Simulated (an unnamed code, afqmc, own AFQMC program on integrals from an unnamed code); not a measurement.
# How long does AFQMC/CISD take for SiN2H3?

SiN2H3 has 6 atoms, and is taken here as neutral and with spin multiplicity 2. A run at the AFQMC/CISD/def2-TZVP level (117 basis functions) took 5.9 min in afqmc, on one NVIDIA H100 GPU and 2 threads of an AMD EPYC 7R13 (Zen 3), building on an earlier run.

Neighbour distances: Si–N 1.62 to 1.71 Å, N–H 1.01 Å. Single points, run with the unnamed code. Settings: unrestricted.

| Method | Basis | Energy (hartree) | Correlation energy (hartree) | Hardware | Notes |
| --- | --- | --- | --- | --- | --- |
| PBE | def2-TZVP (117 functions) | −400.55503 | – | 1 thread, AMD EPYC 7R13 (Zen 3) |  |
| r²SCAN | def2-TZVP (117 functions) | −400.74549 | – | 1 thread, AMD EPYC 7R13 (Zen 3) |  |
| B3LYP | def2-TZVP (117 functions) | −400.85388 | – | 1 thread, AMD EPYC 7R13 (Zen 3) |  |
| PBE0 | def2-TZVP (117 functions) | −400.57839 | – | 1 thread, AMD EPYC 7R13 (Zen 3) |  |
| ωB97M-V | def2-TZVP (117 functions) | −400.76675 | – | 1 thread, AMD EPYC 7R13 (Zen 3) |  |
| B2PLYP | def2-TZVP (117 functions) | −400.62272 | – | 1 thread, AMD EPYC 7R13 (Zen 3) | 7 frozen orbitals |
| CCSD(T) | def2-TZVPP (146 functions) | −400.17018 | −0.55895 | 1 × NVIDIA H100 + 1 thread, AMD EPYC 7R13 (Zen 3) | 7 frozen orbitals |
| CCSD(T) | def2-QZVPP (274 functions) | −400.21975 | −0.59348 | 1 × NVIDIA H100 + 1 thread, AMD EPYC 7R13 (Zen 3) | 7 frozen orbitals |

No ratio to PBE/def2-TZVP is drawn for the higher levels, because of different hardware or settings or searches for a lower state.

The geometry is the same as above. Single point, run with afqmc (an in-house AFQMC program). Settings: def2-TZVP (117 functions); unrestricted; 17 correlated electrons; integrals made beforehand. AFQMC/CISD (phaseless, with the CISD trial state; statistical error 0.33 millihartree; time includes a release of the constraint) took 5.9 min on one NVIDIA H100 GPU and 2 threads of an AMD EPYC 7R13 (Zen 3). Result: energy −400.15835 hartree.

Neighbour distances at the start: Si–N 1.63 to 1.66 Å, N–H 0.99 to 1.04 Å. Geometry optimisation, run with the unnamed code. Settings: def2-SVP (61 functions); unrestricted; PBE0 on one NVIDIA H100 GPU and 1 thread of an AMD EPYC 7R13 (Zen 3). Result: energy −400.33665 hartree, dipole 1.78 D.

The AFQMC/CISD/def2-TZVP run was launched with `afqmc ham --method phaseless --trial cisd --walkers 1100 --populations 20 --least-time 60 --time-step 0.005 --steps-per-block 50 --equilibration-blocks 28 --max-blocks 4000 --target-error 0.00024 --factor-cut 1e-05 --start spin_pure --seed 4171 --release-times 0.24,0.51,0.99,1.5 --release-step 0.03 --release-every 4 --taylor-order 6`.

Each time is the wall time of a single run on a shared host, where other jobs can slow it. Other jobs may have used the GPU too. Results belong to these settings; their convergence is not shown here.
